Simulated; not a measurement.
# The cost of calculations on C2H5ClFGa

C2H5ClFGa (SMILES [CH3][Ga]([F])[CH2]Cl) has 10 atoms, and is taken here as neutral and with spin multiplicity 1. A run at the CCSD(T)/def2-SVP level (117 basis functions) took 35 s, on 2 threads of an Intel Xeon at 2.5 GHz (Skylake/Cascade Lake).

Neighbour distances: Ga–F 1.77 Å, Ga–C 1.96 to 1.98 Å, C–Cl 1.83 Å, C–H 1.10 Å. Single points, computed with an electronic-structure code. Each one ran with 2 threads of an Intel Xeon at 2.5 GHz (Skylake/Cascade Lake).

| Method | Basis | Energy (hartree) | Correlation energy (hartree) | Wall time | Notes |
| --- | --- | --- | --- | --- | --- |
| MP2 | def2-TZVPP (253 functions) | −2561.98969 | −1.01847 | 20 s | 17 frozen orbitals |
| CCSD(T) | def2-SVP (117 functions) | −2561.22194 | −0.87315 | 35 s | 17 frozen orbitals |

No ratio is drawn from the two times, since the runs differ in settings.

The CCSD(T)/def2-SVP run was launched with `dft run input.yaml --threads 2 --pin off --max-ram 5220MiB --events-out events.jsonl --progress --plain --runs-dir runs`.

Each time is the wall time of a single run on a host shared with other jobs, which makes it rough. The program was a development build of December 2026, and later builds may differ in speed. Unless noted, its times include a search for a lower state from other starts. Results belong to these settings; their convergence is not shown here.
